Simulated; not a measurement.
# What r²SCANh and r²SCAN0 cost for CH3BF2

CH3BF2 has 7 atoms, and is taken here with a charge of −1 and with spin multiplicity 2. A run at the r²SCAN0-D3(BJ)/def2-TZVPD level (181 basis functions) needed 14 s, on 2 threads of an Arm Neoverse V1.

Neighbour distances: C–F 1.36 Å, B–C 1.58 Å, C–H 1.11 Å, B–H 1.19 Å. Single points, run with an electronic-structure code. Settings: density fitting. Hardware for each run: 2 threads of an Arm Neoverse V1.

| Method | Basis | Energy (hartree) | Wall time | Notes |
| --- | --- | --- | --- | --- |
| r²SCAN0-D3(BJ) | def2-TZVPD (181 functions) | −264.37718 | 14 s | restricted open-shell |
| r²SCANh-D3(BJ)-ATM | def2-SVP (71 functions) | −264.06302 | 2.7 s | unrestricted |

No ratio is drawn from the two times, since the runs differ in settings.

The r²SCAN0-D3(BJ)/def2-TZVPD run was launched with `dft run in.yaml --threads 2 --pin off --events-out ev --progress --plain --max-ram 4352MiB`.

Each time is the wall time of a single run on a host shared with other jobs, which makes it rough. The times of the program are those of a development build of December 2026. Unless noted, its times include a search for a lower state from other starts. Results belong to these settings; their convergence is not shown here.
